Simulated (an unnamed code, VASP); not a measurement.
# The cost of calculations on BaSn3S4

The system is a crystal of composition BaSn3S4. A relaxation of cell and atoms at the r²SCAN+rVV10 level (8 atoms, 4×4×4 k mesh) finished in 20 s in the unnamed code, on 4 threads of an AMD EPYC 9R45 (Zen 5).

Starting cell: 8 atoms, space group P-43m, edges of 6.837 Å, angles of 90°, 39.95 Å³ per atom. Relaxation of cell and atoms, computed with the unnamed code. Settings: plane waves to 500 eV with PAW; a 4×4×4 k mesh; no spin polarisation. r²SCAN+rVV10 took 20 s on 4 threads of an AMD EPYC 9R45 (Zen 5). Result: relaxed volume 39.99 Å³/atom, gap 0.48 eV.

The cell is the same as at the start above. Single point with forces and stress, run with VASP 6.6.1. Settings: plane waves to 500 eV with PAW (Ba_sv, S, Sn_d); a 4×4×4 k mesh; no spin polarisation; PBEsol with 1 MPI rank on an Intel Xeon. Result: gap 0.38 eV, pressure 0.3 GPa, largest force 0.108 eV/Å.

The r²SCAN+rVV10 run was launched with `dft run input.yaml --threads 4 --pin off --max-ram 4608MiB --backend cpu --events-out ev --progress --plain --runs-dir out`.

Each time is the wall time of a single run on a host shared with other jobs, which makes it rough. The unnamed code was a development build of December 2026, and later builds may differ in speed. Gaps are read on the k mesh, which can miss the band edges. Results belong to these settings; their convergence is not shown here.
